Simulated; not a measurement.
# What PBE0 and CCSD(T) cost for MgSiNH5

MgSiNH5 (SMILES [MgH][NH][SiH3]) has 8 atoms, and is taken here as neutral and with spin multiplicity 1. A run at the CCSD(T)/def2-TZVP level (130 basis functions) took 50 s, on 1 thread of an AMD EPYC (Zen 3). Every run below took under a minute.

Neighbour distances include: Si–N 1.72 Å, Mg–N 1.92 Å, Si–H 1.50 to 1.51 Å, Mg–H 1.69 Å. Single points, run with an electronic-structure code. Each run used 1 thread of an AMD EPYC (Zen 3).

| Method | Basis | Energy (hartree) | Correlation energy (hartree) | HOMO–LUMO gap (eV) | Dipole (D) | Wall time | Notes |
| --- | --- | --- | --- | --- | --- | --- | --- |
| PBE0 | def2-TZVPD (160 functions) | −547.08319 | – | 6.02 | 1.43 | 12 s | also forces |
| CCSD(T) | def2-TZVP (130 functions) | −546.55170 | −0.59045 | – | – | 50 s | 7 frozen orbitals |

No cost ratio is given, since the runs differ in settings.

The CCSD(T)/def2-TZVP run was launched with `dft run input.yaml --threads 1 --pin off --max-ram 2610MiB --events-out events.jsonl --progress --plain --runs-dir runs`.

Each time is the wall time of a single run on a host shared with other jobs, which makes it rough. The program was a development build of December 2026, and later builds may differ in speed. Unless noted, its times include a search for a lower state from other starts. Results belong to these settings; their convergence is not shown here.
